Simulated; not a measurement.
LiHS2 at 6 levels of theory: results, times and hardware

LiHS2 has 4 atoms, and is taken here as neutral and with spin multiplicity 1. A run at the CCSD(T)/def2-TZVPP level (117 basis functions) took 4.1 s, on 2 threads of an Arm Neoverse V1.

Neighbour distances: S–S 2.08 Å, Li–S 2.16 to 2.31 Å, S–H 1.35 Å. Single points, run with an electronic-structure code. Settings: def2-TZVPP (117 functions). Each run used 2 threads of an Arm Neoverse V1.

Method     Energy (hartree)  Correlation energy (hartree)  HOMO–LUMO gap (eV)  Wall time  Notes
PBE-D4     −804.22188        –                             –                   0.95 s
r²SCAN-D4  −804.52353        –                             –                   2.2 s
B3LYP-D4   −804.63029        –                             –                   1.2 s
PBE0-D4    −804.28846        –                             4.62                1.1 s
ωB97M-V    −804.53094        –                             –                   3.6 s
CCSD(T)    −803.61613        −0.44849                      –                   4.1 s      10 frozen orbitals

With matching settings and hardware, ωB97M-V took about 1.6 times as long as r²SCAN-D4, and CCSD(T) about 1.8 times.

The CCSD(T) run was launched with:
    dft run in.yaml --threads 2 --pin off --events-out ev --progress --plain --max-ram 4352MiB

Each time is the wall time of a single run on a shared host, where other jobs can slow it. The times of the program are those of a development build of December 2026. Unless noted, its times include a search for a lower state from other starts. Results belong to these settings; their convergence is not shown here.
